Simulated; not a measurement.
# How long does r²SCAN take for Al2N2H6F2?

Al2N2H6F2 has 12 atoms, and is taken here as neutral and with spin multiplicity 1. A run at the r²SCAN-D4/def2-SVP level (122 basis functions) took 3.3 s, on 2 threads of an Arm Neoverse V1. Every run below took under ten seconds.

Neighbour distances include: Al–Al 2.68 Å, Al–F 1.67 to 2.06 Å, Al–N 1.80 to 2.07 Å, Al–H 1.51 Å. Single points, computed with an electronic-structure code. Each run used 2 threads of an Arm Neoverse V1.

| Method | Basis | Energy (hartree) | HOMO–LUMO gap (eV) | Wall time | Notes |
| --- | --- | --- | --- | --- | --- |
| r²SCAN-D4 | def2-SVP (122 functions) | −797.33392 | 5.52 | 3.3 s | no search from other starts |
| HF | STO-3G (44 functions) | −785.27142 | – | 0.24 s |  |

No ratio is drawn from the two times, since the runs differ in settings.

The r²SCAN-D4/def2-SVP run was launched with `dft run input.yaml --threads 2 --pin off --max-ram 5220MiB --events-out events.jsonl --progress --plain --runs-dir runs`.

Times are wall-clock times, each measured once on a shared host, where other jobs can slow it. The program was a development build of December 2026, and later builds may differ in speed. Unless noted, its times include a search for a lower state from other starts. The results hold for the settings shown, and need not be converged.
